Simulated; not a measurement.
# C12H14F2Zr: results and run times by method

C12H14F2Zr has 29 atoms, and is taken here as neutral and with spin multiplicity 1. A run at the RPA@PBE/def2-SVP level (297 basis functions) took 33 s, on 4 threads of an Arm Neoverse V1, building on an earlier run. Every run below took under a minute.

Neighbour distances: Zr–F 1.96 Å, Zr–C 2.52 to 2.57 Å, C–C 1.42 to 1.50 Å, C–H 1.10 to 1.11 Å. Single points, computed with an electronic-structure code. Settings: no search from other starts. Each run used 4 threads of an Arm Neoverse V1.
- PBE-D4 (def2-SVP, 297 functions; core potential; started from an earlier run): 9.0 s; energy −711.44365 hartree, HOMO–LUMO gap 3.88 eV
- r²SCAN-D4 (def2-SVP, 297 functions; core potential; started from an earlier run; also forces): 21 s; energy −711.87552 hartree, HOMO–LUMO gap 4.19 eV, dipole 2.42 D
- HF (STO-3G, 111 functions): 2.6 s; energy −4156.62757 hartree, HOMO–LUMO gap 13.15 eV
- PBE0-D4 (def2-SVP, 297 functions; core potential; started from an earlier run): 18 s; energy −711.47411 hartree, HOMO–LUMO gap 5.77 eV
- MP2 (def2-SVP, 297 functions; 14 frozen orbitals; core potential; started from an earlier run): 19 s; energy −709.97290 hartree, correlation energy −2.29034 hartree
- RPA@PBE (def2-SVP, 297 functions; 14 frozen orbitals; core potential; started from an earlier run): 33 s; energy −711.05794 hartree, correlation energy −3.50872 hartree

No ratio to PBE-D4/def2-SVP is drawn for the higher levels, because of different settings or a start from an earlier run.

The RPA@PBE/def2-SVP run was launched with `dft run in.yaml --threads 4 --pin off --events-out ev --progress --plain --max-ram 6963MiB`.

Times are wall-clock times, each measured once on a shared host, where other jobs can slow it. The program was a development build of December 2026, and later builds may differ in speed. Results belong to these settings; their convergence is not shown here.
